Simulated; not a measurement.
# C2H3BO at 6 levels of theory: results, times and hardware

C2H3BO has 7 atoms, and is taken here as neutral and with spin multiplicity 1. A run at the CCSD(T)/def2-TZVPP level (166 basis functions) needed 21 s, on 2 threads of an Arm Neoverse V2. Every run below took under a minute.

Neighbour distances include: B–O 1.32 Å, C–C 1.31 Å, B–C 1.36 Å, O–H 0.96 Å. Single points, computed with an electronic-structure code. Settings: def2-TZVPP (166 functions). Each run used 2 threads of an Arm Neoverse V2.

| Method | Energy (hartree) | Correlation energy (hartree) | HOMO–LUMO gap (eV) | Wall time | Notes |
| --- | --- | --- | --- | --- | --- |
| PBE-D4 | −177.89157 | – | – | 1.1 s |  |
| r²SCAN-D4 | −178.00787 | – | – | 1.9 s |  |
| B3LYP-D4 | −178.12779 | – | – | 1.6 s |  |
| PBE0-D4 | −177.89781 | – | 4.16 | 1.5 s |  |
| ωB97M-V | −178.04285 | – | – | 4.6 s |  |
| CCSD(T) | −177.73683 | −0.68643 | – | 21 s | 4 frozen orbitals |

With matching settings and hardware, r²SCAN-D4 took about 1.7 times as long as PBE-D4, ωB97M-V about 4.0 times and CCSD(T) about 18 times.

The CCSD(T) run was launched with `dft run in.yaml --threads 2 --pin off --events-out ev --progress --plain --max-ram 4352MiB`.

Each time is the wall time of a single run on a shared host, where other jobs can slow it. The program was a development build of December 2026, and later builds may differ in speed. Unless noted, its times include a search for a lower state from other starts. Results belong to these settings; their convergence is not shown here.
